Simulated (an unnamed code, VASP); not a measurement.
# Ba2GeS4: PBEsol and r²SCAN

The system is a crystal of composition Ba2GeS4. A relaxation of cell and atoms at the r²SCAN+rVV10 level (7 atoms, 4×4×6 k mesh) finished in 86 s in the unnamed code, on 4 threads of an Arm Neoverse V1.

Starting cell: 7 atoms, space group Cmmm, edges of 7.583, 7.583 and 3.898 Å, angles of 90°, 90° and 104°, 31.07 Å³ per atom. Relaxation of cell and atoms, run with the unnamed code. Further output: fields on a grid. Settings: plane waves to 500 eV with PAW; a 4×4×6 k mesh; no spin polarisation. r²SCAN+rVV10 took 86 s on 4 threads of an Arm Neoverse V1. Result: relaxed volume 31.67 Å³/atom, gap 0.30 eV.

Starting cell: 7 atoms, space group Cmmm, edges of 7.292, 7.292 and 4.182 Å, angles of 90°, 90° and 109.6°, 29.94 Å³ per atom. Relaxation of cell and atoms, run with VASP 6.6.1. Settings: plane waves to 500 eV with PAW (Ba_sv, Ge_d, S); a 4×4×6 k mesh; no spin polarisation; PBEsol. Result: relaxed volume 31.53 Å³/atom, gap 0.03 eV.

The r²SCAN+rVV10 run was launched with `dft run input.yaml --threads 4 --pin off --max-ram 4608MiB --backend cpu --events-out ev --progress --plain --runs-dir out`.

Times are wall-clock times, each measured once on a host shared with other jobs, which makes it rough. The unnamed code was a development build of December 2026, and later builds may differ in speed. Gaps are read on the k mesh, which can miss the band edges. Results belong to these settings; their convergence is not shown here.
